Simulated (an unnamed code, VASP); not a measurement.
# The cost of calculations on BaMg2Sb2

The system is a crystal of composition BaMg2Sb2. A run at the HSE06 level (5 atoms, 6×6×2 k mesh) took 82 s in the unnamed code, on one NVIDIA H100 GPU and 2 threads of an AMD EPYC 7R13 (Zen 3).

Cell: 5 atoms, space group P-3m1, edges of 4.790, 4.790 and 8.191 Å, angles of 90°, 90° and 120°, 32.56 Å³ per atom. Single points with forces and stress, run with the unnamed code. Settings: no spin polarisation.

| Method | Basis | k mesh | Gap (eV) | Pressure (GPa) | Largest force (eV/Å) | Wall time | Hardware | Notes |
| --- | --- | --- | --- | --- | --- | --- | --- | --- |
| PBE | PAW, 420 eV | 6×6×2 | 0.88 | 0.4 | 0.104 | 3.2 s | 4 threads, Arm Neoverse N1 |  |
| r²SCAN | PAW, 500 eV | 6×6×4 | 1.20 | 0.0 | 0.004 | 4.3 s | 4 threads, Intel Xeon 6975P-C (Granite Rapids) | also bands on a path |
| HF | PAW, 420 eV | 6×6×2 | 5.97 | 3.4 | 0.240 | 43 s | 1 × NVIDIA H100 + 2 threads, AMD EPYC 7R13 (Zen 3) | also bands on a path |
| HSE06 | PAW, 420 eV | 6×6×2 | 1.37 | −0.2 | 0.016 | 82 s | 1 × NVIDIA H100 + 2 threads, AMD EPYC 7R13 (Zen 3) | also bands on a path |
| PBE0 | PAW, 420 eV | 6×6×2 | 1.98 | −0.2 | 0.019 | 44 s | 1 × NVIDIA H100 + 2 threads, AMD EPYC 7R13 (Zen 3) | also bands on a path |

No ratio to PBE is drawn for r²SCAN, HSE06 or PBE0, since the runs differ in hardware and settings. The gap is 0.49 eV wider with HSE06 than with PBE.

Starting cell: 5 atoms, space group P-3m1, edges of 4.770, 4.770 and 8.100 Å, angles of 90°, 90° and 120°, 31.92 Å³ per atom. Relaxations of cell and atoms, computed with VASP 6.6.1. Settings: plane waves to 600 eV with PAW (Ba_sv, Mg, Sb); no spin polarisation.

| Method | k mesh | Relaxed volume (Å³/atom) | Gap (eV) |
| --- | --- | --- | --- |
| PBE | 9×9×4 | 33.05 | 0.87 |
| r²SCAN | 6×6×4 | 32.72 | 1.14 |

Each step of the r²SCAN (VASP) run was launched with `mpirun -np 1 vasp_std > vasp.out`.

Times are wall-clock times, each measured once on a host shared with other jobs, which makes it rough. Other jobs may have used the GPU too. The times of the unnamed code are those of a development build of December 2026. Gaps are read on the k mesh, which can miss the band edges. The results hold for the settings shown, and need not be converged.
